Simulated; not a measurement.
# C2H7BeS at 2 levels of theory: results, times and hardware

C2H7BeS (SMILES [BeH][CH](C)[SH2+]) has 11 atoms, and is taken here with a charge of +1 and with spin multiplicity 1. A run at the r²SCAN-D4/def2-SVP level (90 basis functions) took 2.6 s, on 2 threads of an Intel Xeon at 2.5 GHz (Skylake/Cascade Lake). Every run below took under ten seconds.

Neighbour distances include: C–S 1.87 Å, C–C 1.53 Å, Be–C 1.76 Å, S–H 1.35 Å. Single points, run with an electronic-structure code. Hardware for each run: 2 threads of an Intel Xeon at 2.5 GHz (Skylake/Cascade Lake).

| Method | Basis | Energy (hartree) | Wall time | Notes |
| --- | --- | --- | --- | --- |
| r²SCAN-D4 | def2-SVP (90 functions) | −492.75279 | 2.6 s | no search from other starts |
| HF | STO-3G (31 functions) | −486.28177 | 0.33 s |  |

No cost ratio is given, since the runs differ in settings.

The r²SCAN-D4/def2-SVP run was launched with `dft run input.yaml --threads 2 --pin off --max-ram 4350MiB --events-out events.jsonl --progress --plain --runs-dir runs`.

Times are wall-clock times, each measured once on a host shared with other jobs, which makes it rough. The program was a development build of December 2026, and later builds may differ in speed. Unless noted, its times include a search for a lower state from other starts. Results belong to these settings; their convergence is not shown here.
